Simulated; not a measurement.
# Co6: results and run times by method

Co6 has 6 atoms, and is taken here with a charge of +1 and with spin multiplicity 8, which need not be its ground state. A run at the PBE0-D4/def2-SVP level (186 basis functions) finished in 2.3 min, on 4 threads of an Intel Xeon Platinum 8488C (Sapphire Rapids), building on an earlier run. Every run below took under five minutes.

Neighbour distances: Co–Co 2.19 to 2.43 Å. Single points, computed with an electronic-structure code. Settings: def2-SVP (186 functions); unrestricted; no search from other starts; started from an earlier run. Each one ran with 4 threads of an Intel Xeon Platinum 8488C (Sapphire Rapids).

| Method | Energy (hartree) | Wall time |
| --- | --- | --- |
| PBE-D4 | −8293.98515 | 31 s |
| r²SCAN-D4 | −8295.25811 | 86 s |
| BHLYP-D4 | −8294.88597 | 2.3 min |
| PBE0-D4 | −8293.84300 | 2.3 min |

No ratio to PBE-D4 is drawn for r²SCAN-D4, BHLYP-D4 or PBE0-D4, because of a start from an earlier run. ⟨S²⟩ of the unrestricted determinant reaches 18.85, against 15.75 for a pure spin state.

The PBE0-D4 run was launched with `dft run in.yaml --threads 4 --pin off --events-out ev --progress --plain --max-ram 4787MiB`.

Each time is the wall time of a single run on a shared host, where other jobs can slow it. The times of the program are those of a development build of December 2026. Results belong to these settings; their convergence is not shown here.
